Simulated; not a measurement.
# The cost of calculations on InSiH3F2

InSiH3F2 (SMILES [F][In]([F])[SiH3]) has 7 atoms, and is taken here as neutral and with spin multiplicity 1. A run at the CCSD(T)/def2-QZVPP level (356 basis functions) finished in 8.5 s, on one NVIDIA H100 GPU and 2 threads of an AMD EPYC 7R13 (Zen 3). Every run below took under ten seconds.

Neighbour distances: In–Si 2.54 Å, In–F 1.94 Å, Si–H 1.48 Å. Single points, computed with an electronic-structure code. Settings: core potential.

| Method | Basis | Energy (hartree) | Correlation energy (hartree) | HOMO–LUMO gap (eV) | Dipole (D) | Wall time | Hardware | Notes |
| --- | --- | --- | --- | --- | --- | --- | --- | --- |
| BLYP-D4 | def2-TZVPP (196 functions) | −681.23433 | – | 4.86 | – | 2.0 s | 2 threads, AMD EPYC 7R13 (Zen 3) |  |
| revPBE-D4 | def2-TZVPP (196 functions) | −681.21743 | – | 4.97 | – | 2.0 s | 2 threads, AMD EPYC 7R13 (Zen 3) |  |
| B97M-V | def2-TZVPP (196 functions) | −681.13791 | – | 5.28 | – | 7.0 s | 2 threads, AMD EPYC 7R13 (Zen 3) |  |
| r²SCAN-D4 | def2-TZVPP (196 functions) | −681.24773 | – | 5.43 | 4.79 | 4.0 s | 2 threads, AMD EPYC 7R13 (Zen 3) | also forces |
| HSE06-D4 | def2-TZVPP (196 functions) | −680.95436 | – | 6.18 | – | 3.1 s | 2 threads, AMD EPYC 7R13 (Zen 3) |  |
| PBE0-D4 | def2-TZVPP (196 functions) | −680.97083 | – | 6.93 | – | 2.8 s | 2 threads, AMD EPYC 7R13 (Zen 3) |  |
| r²SCANh-D4 | def2-TZVPP (196 functions) | −681.21954 | – | 6.17 | – | 3.8 s | 2 threads, AMD EPYC 7R13 (Zen 3) |  |
| B2PLYP | def2-TZVPP (196 functions) | −680.84384 | – | – | – | 5.0 s | 2 threads, AMD EPYC 7R13 (Zen 3) | 11 frozen orbitals |
| RPA@PBE | def2-TZVPP (196 functions) | −680.26046 | −1.40204 | – | – | 6.5 s | 2 threads, AMD EPYC 7R13 (Zen 3) | 11 frozen orbitals |
| CCSD(T) | def2-TZVPP (196 functions) | −679.88770 | −0.95428 | – | – | 2.5 s | 1 × NVIDIA H100 + 2 threads, AMD EPYC 7R13 (Zen 3) | 11 frozen orbitals |
| CCSD(T) | def2-QZVPP (356 functions) | −680.13633 | −1.18215 | – | – | 8.5 s | 1 × NVIDIA H100 + 2 threads, AMD EPYC 7R13 (Zen 3) | 11 frozen orbitals |

On like hardware and at like settings, PBE0-D4/def2-TZVPP took about 1.4 times as long as BLYP-D4/def2-TZVPP, B2PLYP/def2-TZVPP about 2.6 times and RPA@PBE/def2-TZVPP about 3.3 times. No ratio to BLYP-D4/def2-TZVPP is drawn for r²SCAN-D4/def2-TZVPP, CCSD(T)/def2-TZVPP or CCSD(T)/def2-QZVPP, since the runs differ in hardware or settings.

The CCSD(T)/def2-QZVPP run was launched with `dft run in.yaml --threads 2 --pin off --events-out ev --progress --plain --max-ram 22528MiB --backend cuda --devices 0, --max-vram 18GiB`.

Each time is the wall time of a single run on a shared host, where other jobs can slow it. Other jobs may have used the GPU too. The program was a development build of December 2026, and later builds may differ in speed. Unless noted, its times include a search for a lower state from other starts. Results belong to these settings; their convergence is not shown here.
